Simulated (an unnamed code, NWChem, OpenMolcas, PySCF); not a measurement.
# C2HBF2: results and run times by method

C2HBF2 (SMILES C#CB(F)F) has 6 atoms, and is taken here as neutral and with spin multiplicity 1. A run at the CCSD(T)/def2-SVPD level (114 basis functions) finished in 67 s in the unnamed code, on 1 thread of an Arm Neoverse V1.

Neighbour distances: B–F 1.32 Å, C–C 1.20 Å, B–C 1.52 Å, C–H 1.07 Å. Single points, run with the unnamed code. Settings: def2-SVPD (114 functions). Each run used 1 thread of an Arm Neoverse V1.

| Method | Energy (hartree) | Correlation energy (hartree) | HOMO–LUMO gap (eV) | Wall time | Notes |
| --- | --- | --- | --- | --- | --- |
| PBE | −300.86881 | – | 5.13 | 7.8 s |  |
| SVWN5 | −298.95430 | – | 5.06 | 5.7 s |  |
| r²SCAN | −301.04281 | – | 5.68 | 14 s |  |
| HF | −299.72836 | – | 13.87 | 4.5 s |  |
| B3LYP | −301.20252 | – | 6.91 | 9.3 s |  |
| PBE0 | −300.87370 | – | 7.40 | 9.3 s |  |
| ωB97X | −301.12035 | – | 12.17 | 29 s |  |
| B2PLYP | −300.95429 | – | – | 15 s | 5 frozen orbitals |
| MP2 | −300.44603 | −0.71767 | – | 5.4 s | 5 frozen orbitals |
| RPA@PBE | −300.76003 | −1.07615 | – | 15 s | 5 frozen orbitals |
| CCSD(T) | −300.48574 | −0.75738 | – | 67 s | 5 frozen orbitals |

On like hardware and at like settings, B2PLYP took about 1.9 times as long as PBE, MP2 about 0.69 times and RPA@PBE about 1.9 times. A ratio under one can come from fewer iterations or a quieter host. No ratio to PBE is drawn for CCSD(T), since the runs differ in settings. MP2 gives 95 % of the correlation energy of CCSD(T).

The geometry is the same as above. Single points, run with PySCF 2.14.0.

| Method | Basis | Energy (hartree) | Correlation energy (hartree) | HOMO–LUMO gap (eV) | Dipole (D) | Hardware | Notes |
| --- | --- | --- | --- | --- | --- | --- | --- |
| PBE | def2-SVPD (114 functions) | −300.86881 | – | 5.13 | 1.91 | 1 thread, Arm Neoverse V2 |  |
| r²SCAN | def2-SVPD (114 functions) | −301.04282 | – | 5.68 | 1.98 | 1 thread, Arm Neoverse V2 |  |
| PBE0 | def2-SVPD (114 functions) | −300.87370 | – | 7.40 | 2.03 | 1 thread, Arm Neoverse V2 |  |
| B2PLYP | def2-SVPD (114 functions) | −300.95429 | – | – | – | 1 thread, Arm Neoverse V2 | 5 frozen orbitals |
| MP2 | ccECP-aug-cc-pVDZ (119 functions) | −63.10958 | −0.71206 | – | – | 1 thread, Intel Xeon at 2.5 GHz (Skylake/Cascade Lake) | core potential |
| CCSD(T) | def2-SVPD (114 functions) | −300.48574 | −0.75738 | – | – | 1 thread, Arm Neoverse V2 | 5 frozen orbitals |

The geometry is the same as above. Single points, computed with OpenMolcas 26.06. Settings: def2-SVPD (114 functions). Hardware for each run: 1 thread of an Intel Xeon 6975P-C (Granite Rapids).

| Method | Energy (hartree) | Correlation energy (hartree) | HOMO–LUMO gap (eV) | Dipole (D) | Notes |
| --- | --- | --- | --- | --- | --- |
| PBE | −300.86881 | – | 5.13 | 1.91 | also forces |
| r²SCAN | −301.04281 | – | 5.68 | 1.98 | also forces |
| HF | −299.72836 | – | 13.87 | 2.25 | also forces |
| PBE0 | −300.87370 | – | 7.40 | 2.03 | also forces |
| B2PLYP | −300.95429 | – | – | – | 5 frozen orbitals |
| MP2 | −300.44603 | −0.71767 | – | – | 5 frozen orbitals |
| CCSD(T) | −300.48574 | −0.75738 | – | – | 5 frozen orbitals; Cholesky decomposition |

The geometry is the same as above. Single points with forces, computed with NWChem 7.3.0. Hardware for each run: 1 thread of an Intel Xeon Platinum 8488C (Sapphire Rapids).

| Method | Basis | Energy (hartree) | Correlation energy (hartree) | HOMO–LUMO gap (eV) | Dipole (D) | Notes |
| --- | --- | --- | --- | --- | --- | --- |
| PBE | def2-SVPD (114 functions) | −300.86881 | – | 5.13 | 1.91 |  |
| HF | def2-SVPD (114 functions) | −299.72836 | – | 13.87 | 2.25 |  |
| PBE0 | def2-TZVP (161 functions) | −301.21608 | – | 7.42 | 1.95 |  |
| MP2 | def2-SVPD (114 functions) | −300.44603 | −0.71767 | – | – | 5 frozen orbitals |

No ratio to PBE/def2-SVPD is drawn for PBE0/def2-TZVP or MP2/def2-SVPD, since the runs differ in settings.

The CCSD(T)/def2-SVPD (unnamed code) run was launched with `dft run input.yaml --threads 1 --pin off --max-ram 3480MiB --events-out events.jsonl --progress --plain --runs-dir runs`.

Times are wall-clock times, each measured once on a shared host, where other jobs can slow it. The times of the unnamed code are those of a development build of December 2026. Unless noted, its times include a search for a lower state from other starts. The results hold for the settings shown, and need not be converged.
